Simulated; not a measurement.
Timings for GeSiCl: PBE, CCSDT(Q) and more

GeSiCl has 3 atoms, and is taken here as neutral and with spin multiplicity 4, which need not be its ground state. A run at the CCSDT(Q)/cc-pVTZ level (111 basis functions) finished in 77 s, on one NVIDIA H100 GPU and 2 threads of an AMD EPYC 7R13 (Zen 3). Every run below took under five minutes.

Neighbour distances: Ge–Cl 2.19 Å, Ge–Si 2.41 Å. Single points, run with an electronic-structure code. Settings: unrestricted.

Method    Basis                    Energy (hartree)  Correlation energy (hartree)  Wall time  Hardware                                               Notes
PBE       cc-pVTZ (111 functions)  −2826.07143       –                             13 s       1 × NVIDIA H100 + 2 threads, AMD EPYC 7R13 (Zen 3)
r²SCAN    cc-pVTZ (111 functions)  −2826.64744       –                             16 s       1 × NVIDIA H100 + 2 threads, AMD EPYC 7R13 (Zen 3)
HF        cc-pVTZ (111 functions)  −2823.83962       –                             8.5 s      1 thread, AMD EPYC 7R13 (Zen 3)
B3LYP     cc-pVTZ (111 functions)  −2826.79117       –                             6.0 s      1 × NVIDIA H100 + 2 threads, AMD EPYC 7R13 (Zen 3)
HSE06     cc-pVTZ (111 functions)  −2826.16782       –                             9.0 s      1 × NVIDIA H100 + 2 threads, AMD EPYC 7R13 (Zen 3)
ωB97M-V   cc-pVTZ (111 functions)  −2826.55519       –                             7.5 s      1 × NVIDIA H100 + 2 threads, AMD EPYC 7R13 (Zen 3)
B2PLYP    cc-pVTZ (111 functions)  −2826.05047       –                             6.0 s      1 × NVIDIA H100 + 2 threads, AMD EPYC 7R13 (Zen 3)     24 frozen orbitals
MP2       6-31G (55 functions)     −2823.46670       −0.10481                      2.3 s      1 thread, Intel Xeon Platinum 8488C (Sapphire Rapids)  24 frozen orbitals
RPA@PBE   cc-pVTZ (111 functions)  −2824.41501       −0.62053                      15 s       1 × NVIDIA H100 + 2 threads, AMD EPYC 7R13 (Zen 3)     24 frozen orbitals
CCSD(T)   cc-pVTZ (111 functions)  −2824.24065       −0.40103                      16 s       1 × NVIDIA H100 + 2 threads, AMD EPYC 7R13 (Zen 3)     24 frozen orbitals
CCSDT(Q)  cc-pVTZ (111 functions)  −2824.24416       −0.40454                      77 s       1 × NVIDIA H100 + 2 threads, AMD EPYC 7R13 (Zen 3)     24 frozen orbitals

No ratio to PBE/cc-pVTZ is drawn for the higher levels, because of different hardware or settings or searches for a lower state. CCSDT(Q)/cc-pVTZ lies 3.51 millihartree below CCSD(T)/cc-pVTZ. A busy host probably lengthened several of these runs.

Neighbour distances: Ge–Cl 2.19 Å, Ge–Si 2.41 Å. The geometry need not be a minimum. Single points, computed with an electronic-structure code. Each run used 1 thread of an Intel Xeon Platinum 8488C (Sapphire Rapids).

Method               Basis                   Energy (hartree)  Wall time  Notes
PBE                  cc-pVDZ (63 functions)  −2825.97612       3.2 s      unrestricted
FIC-NEVPT4(SD)(7,5)  STO-3G (36 functions)   −2791.92619       4.5 s      restricted open-shell

No cost ratio is given, since the runs differ in settings.

The CCSDT(Q)/cc-pVTZ run was launched with:
    dft run in.yaml --threads 2 --pin off --events-out ev --progress --plain --max-ram 24576MiB --backend cuda --devices 0, --max-vram 18GiB

Times are wall-clock times, each measured once on a shared host, where other jobs can slow it. Other jobs may have used the GPU too. The times of the program are those of a development build of December 2026. Unless noted, its times include a search for a lower state from other starts. The results hold for the settings shown, and need not be converged.
